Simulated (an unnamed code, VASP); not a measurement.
# What r²SCAN cost for Y3Ti

The system is a crystal of composition Y3Ti. A relaxation of cell and atoms at the r²SCAN level (4 atoms, 12×12×12 k mesh) finished in 2.9 min in the unnamed code, on 1 thread of an Intel Xeon 6975P-C (Granite Rapids).

Starting cell: 4 atoms, space group I4/mmm, edges of 6.407 Å, angles of 136.8°, 136.8° and 62.7°, 30.39 Å³ per atom. Relaxation of cell and atoms, computed with the unnamed code. Further output: fields on a grid. Settings: plane waves to 500 eV with PAW; a 12×12×12 k mesh; no spin polarisation. r²SCAN took 2.9 min on 1 thread of an Intel Xeon 6975P-C (Granite Rapids). Result: relaxed volume 28.26 Å³/atom, no gap.

Another cell: 4 atoms, space group I4/mmm, edges of 5.875 Å, angles of 131.4°, 131.4° and 71.1°, 27.89 Å³ per atom. Single point with forces, stress and fields on a grid, run with VASP 6.6.1. Settings: plane waves to 520 eV with PAW (Ti_sv, Y_sv); a 6×6×6 k mesh; no spin polarisation; PBE. Result: no gap, pressure 0.0 GPa.

A busy host probably lengthened the run of PBE.

The r²SCAN run was launched with `dft run input.yaml --threads 1 --pin off --max-ram 2560MiB --backend cpu --events-out ev --progress --plain --runs-dir out`.

Each time is the wall time of a single run on a host shared with other jobs, which makes it rough. The unnamed code was a development build of December 2026, and later builds may differ in speed. Results belong to these settings; their convergence is not shown here.
